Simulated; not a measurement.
# How long does B3LYP take for GaPH6O2?

GaPH6O2 has 10 atoms, and is taken here as neutral and with spin multiplicity 1. A geometry optimisation at the B3LYP/def2-mTZVP level (124 basis functions) finished in 1.9 min, on 4 threads of an Intel Xeon Platinum 8259CL (Cascade Lake). Every run below took under five minutes.

Neighbour distances at the start: Ga–O 1.77 Å, Ga–H 1.53 Å, P–H 1.40 to 1.42 Å, O–H 0.95 Å. No bond of normal length joins GaH3O2 and PH3, which come within 1.93 Å. Geometry optimisation, run with an electronic-structure code. Settings: def2-SVP (108 functions). BHLYP-D4 took 20 s on 2 threads of an Intel Xeon 6975P-C (Granite Rapids). Result: energy −2419.72416 hartree, dipole 1.80 D.

Neighbour distances at the start: Ga–O 1.79 to 1.80 Å, Ga–H 1.55 Å, P–H 1.42 to 1.43 Å, O–H 0.97 Å. No bond of normal length joins GaH3O2 and PH3, which come within 2.22 Å. Geometry optimisation, run with an electronic-structure code. Settings: def2-mTZVP (124 functions). B3LYP took 1.9 min on 4 threads of an Intel Xeon Platinum 8259CL (Cascade Lake). Result: energy −2420.43329 hartree, dipole 2.05 D.

The B3LYP/def2-mTZVP run was launched with `dft run input.yaml --threads 4 --pin off --max-ram 5120MiB --backend cpu --events-out ev --progress --plain --runs-dir out`.

Each time is the wall time of a single run on a host shared with other jobs, which makes it rough. The program was a development build of December 2026, and later builds may differ in speed. Unless noted, its times include a search for a lower state from other starts. Results belong to these settings; their convergence is not shown here.
